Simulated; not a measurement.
# CH3OSi: results and run times by method

CH3OSi has 6 atoms, and is taken here with a charge of +1 and with spin multiplicity 1. A run at the CCSD(T)/def2-TZVPP level (146 basis functions) finished in 11 s, on 2 threads of an Arm Neoverse V2.

Neighbour distances include: Si–C 1.89 Å, C–O 1.27 Å, Si–H 1.53 Å, O–H 0.97 Å. Single points, computed with an electronic-structure code. Settings: def2-TZVPP (146 functions). Each one ran with 2 threads of an Arm Neoverse V2.

| Method | Energy (hartree) | Correlation energy (hartree) | HOMO–LUMO gap (eV) | Wall time | Notes |
| --- | --- | --- | --- | --- | --- |
| PBE-D4 | −404.02624 | – | – | 1.1 s |  |
| r²SCAN-D4 | −404.20715 | – | – | 2.2 s |  |
| B3LYP-D4 | −404.32849 | – | – | 1.4 s |  |
| PBE0-D4 | −404.04866 | – | 4.62 | 1.5 s |  |
| ωB97M-V | −404.24067 | – | – | 4.5 s |  |
| CCSD(T) | −403.63533 | −0.52409 | – | 11 s | 7 frozen orbitals |

On like hardware and at like settings, r²SCAN-D4 took about 2.0 times as long as PBE-D4, ωB97M-V about 4.1 times and CCSD(T) about 10 times.

The CCSD(T) run was launched with `dft run in.yaml --threads 2 --pin off --events-out ev --progress --plain --max-ram 4352MiB`.

Times are wall-clock times, each measured once on a shared host, where other jobs can slow it. The times of the program are those of a development build of December 2026. Unless noted, its times include a search for a lower state from other starts. Results belong to these settings; their convergence is not shown here.
